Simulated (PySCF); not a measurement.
# The cost of calculations on EuH4O2

EuH4O2 has 7 atoms, and is taken here with a charge of +3 and with spin multiplicity 1. A run at the ωB97X level (81 basis functions) finished in 4.4 s in PySCF, on 2 threads of an Arm Neoverse V1, building on an earlier run. Every run below took under ten seconds.

Neighbour distances: Eu–O 2.26 Å, O–H 1.00 to 1.01 Å. Single points with forces, computed with PySCF 2.14.0. Settings: Eu lcecp-1-SVP with ECP52, O def2-SVP, H def2-SVP (81 functions); density fitting; 6 f electrons in the core, outside the multiplicity; started from an earlier run. Hardware for each run: 2 threads of an Arm Neoverse V1.

| Method | Energy (hartree) | HOMO–LUMO gap (eV) | Wall time |
| --- | --- | --- | --- |
| BP86 | −186.91761 | 5.23 | 3.6 s |
| r²SCAN | −186.80241 | 5.98 | 5.2 s |
| HF | −185.72637 | 15.93 | 1.6 s |
| ωB97X | −186.83321 | 12.83 | 4.4 s |

No ratio to BP86 is drawn for r²SCAN or ωB97X, because of a start from an earlier run.

The ωB97X run was launched with `OMP_NUM_THREADS=2 python run.py`.

Times are wall-clock times, each measured once on a host shared with other jobs, which makes it rough. The results hold for the settings shown, and need not be converged.
